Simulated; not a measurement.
# What PBE and r²SCAN cost for Be3Rh

The system is a crystal of composition Be3Rh. A relaxation of cell and atoms at the r²SCAN level (4 atoms, 6×6×6 k mesh) took 8.4 s, on 1 thread of an Arm Neoverse V2.

Starting cell: 4 atoms, space group Pm-3m, edges of 3.335 Å, angles of 90°, 9.27 Å³ per atom. Relaxations of cell and atoms, computed with an electronic-structure code. Settings: a 6×6×6 k mesh; no spin polarisation.
- PBE (plane waves to 420 eV with PAW): 4.6 s on 1 thread of an Intel Xeon Platinum 8259CL (Cascade Lake); relaxed volume 9.58 Å³/atom, no gap
- r²SCAN (plane waves to 500 eV with PAW): 8.4 s on 1 thread of an Arm Neoverse V2; relaxed volume 9.48 Å³/atom, no gap

No ratio is drawn from the two times, since the runs differ in hardware and settings.

The r²SCAN run was launched with `dft run input.yaml --threads 1 --pin off --max-ram 3072MiB --backend cpu --events-out ev --progress --plain --runs-dir out`.

Times are wall-clock times, each measured once on a host shared with other jobs, which makes it rough. The program was a development build of December 2026, and later builds may differ in speed. Results belong to these settings; their convergence is not shown here.
